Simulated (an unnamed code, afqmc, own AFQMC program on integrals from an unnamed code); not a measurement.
# NHBr at 13 levels of theory: results, times and hardware

NHBr has 3 atoms, and is taken here as neutral and with spin multiplicity 4, which need not be its ground state. A run at the CCSDT(Q)/cc-pVTZ level (87 basis functions) took 10 s in the unnamed code, on one NVIDIA H100 GPU and 2 threads of an AMD EPYC 7R13 (Zen 3).

Neighbour distances: Br–H 1.78 Å, N–H 1.04 Å. The geometry need not be a minimum. Single points, computed with the unnamed code.

| Method | Basis | Energy (hartree) | Correlation energy (hartree) | Wall time | Hardware | Notes |
| --- | --- | --- | --- | --- | --- | --- |
| PBE | cc-pVTZ (87 functions) | −2628.94396 | – | 2.6 s | 1 thread, AMD EPYC 7R13 (Zen 3) | unrestricted |
| r²SCAN | cc-pVTZ (87 functions) | −2629.35687 | – | 6.5 s | 1 thread, AMD EPYC 7R13 (Zen 3) | unrestricted |
| HF | cc-pVTZ (87 functions) | −2627.40214 | – | 4.0 s | 1 thread, AMD EPYC 7R13 (Zen 3) | unrestricted |
| B3LYP | cc-pVTZ (87 functions) | −2629.42927 | – | 1.9 s | 1 thread, AMD EPYC 7R13 (Zen 3) | unrestricted |
| PBE0 | cc-pVTZ (87 functions) | −2629.03571 | – | 2.0 s | 1 thread, AMD EPYC 7R13 (Zen 3) | unrestricted |
| ωB97M-V | cc-pVTZ (87 functions) | −2629.22804 | – | 8.5 s | 1 thread, AMD EPYC 7R13 (Zen 3) | unrestricted |
| B2PLYP | cc-pVTZ (87 functions) | −2628.93565 | – | 2.9 s | 1 thread, AMD EPYC 7R13 (Zen 3) | 15 frozen orbitals; unrestricted |
| RPA@PBE | cc-pVTZ (87 functions) | −2627.90224 | −0.53806 | 4.8 s | 1 thread, AMD EPYC 7R13 (Zen 3) | 15 frozen orbitals; unrestricted |
| MRCISD+Q(5,5) | cc-pVTZ (87 functions) | −2627.72985 | – | 2.5 s | 1 × NVIDIA H100 + 2 threads, AMD EPYC 7R13 (Zen 3) | frozen core; restricted open-shell |
| CCSD(T) | cc-pVTZ (87 functions) | −2627.73493 | −0.33276 | 30 s | 1 thread, AMD EPYC 7R13 (Zen 3) | 15 frozen orbitals; unrestricted; also forces |
| CCSD(T) | def2-QZVPP (176 functions) | −2627.76900 | −0.35997 | 11 s | 1 × NVIDIA H100 + 1 thread, AMD EPYC 7R13 (Zen 3) | 15 frozen orbitals; unrestricted |
| CCSDT(Q) | cc-pVTZ (87 functions) | −2627.73662 | −0.33446 | 10 s | 1 × NVIDIA H100 + 2 threads, AMD EPYC 7R13 (Zen 3) | 15 frozen orbitals; unrestricted |
| CCSDTQ | cc-pVDZ (46 functions) | −2627.55836 | −0.26060 | 90 s | 1 × NVIDIA H100 + 2 threads, AMD EPYC 7R13 (Zen 3) | 15 frozen orbitals; restricted open-shell |

No ratio to PBE/cc-pVTZ is drawn for the higher levels, because of different hardware or settings or searches for a lower state. CCSDT(Q)/cc-pVTZ lies 1.69 millihartree below CCSD(T)/cc-pVTZ.

The geometry is the same as above. Single point, computed with afqmc (an in-house AFQMC program). Settings: cc-pVTZ (87 functions); unrestricted; 13 correlated electrons; integrals made beforehand. AFQMC/CISD (phaseless, with the CISD trial state; statistical error 0.15 millihartree) result: energy −2627.73563 hartree.

The CCSDT(Q)/cc-pVTZ run was launched with `dft run in.yaml --threads 2 --pin off --events-out ev --progress --plain --max-ram 16896MiB --backend cuda --devices 0, --max-vram 18GiB`.

Times are wall-clock times, each measured once on a host shared with other jobs, which makes it rough. Other jobs may have used the GPU too. The times of the unnamed code are those of a development build of December 2026. Unless noted, its times include a search for a lower state from other starts. The results hold for the settings shown, and need not be converged.
